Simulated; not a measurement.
# Timings for C5H5Cl2OTa: PBE, PBE0 and more

C5H5Cl2OTa has 14 atoms, and is taken here with a charge of −1 and with spin multiplicity 2. A run at the PBE0-D4/def2-SVP level (177 basis functions) finished in 13 s, on 4 threads of an Arm Neoverse V1. Every run below took under a minute.

Neighbour distances include: Ta–Cl 2.34 Å, Ta–O 1.74 Å, Ta–C 2.41 to 2.62 Å, C–C 1.42 to 1.43 Å. Single points, run with an electronic-structure code. Settings: def2-SVP (177 functions); unrestricted; no search from other starts; core potential. Hardware for each run: 4 threads of an Arm Neoverse V1.

| Method | Energy (hartree) | Wall time | Notes |
| --- | --- | --- | --- |
| PBE-D4 | −1245.29642 | 7.0 s | started from an earlier run |
| LC-ωPBE | −1245.52928 | 11 s | started from an earlier run |
| PBE0-D4 | −1245.34261 | 13 s |  |

No ratio to PBE-D4 is drawn for LC-ωPBE or PBE0-D4, because of different settings or a start from an earlier run. The highest filled level lies above zero in at least one run, where the extra charge is then held only by the finite basis.

The PBE0-D4 run was launched with `dft run in.yaml --threads 4 --pin off --events-out ev --progress --plain --max-ram 4787MiB`.

Times are wall-clock times, each measured once on a shared host, where other jobs can slow it. The times of the program are those of a development build of December 2026. Results belong to these settings; their convergence is not shown here.
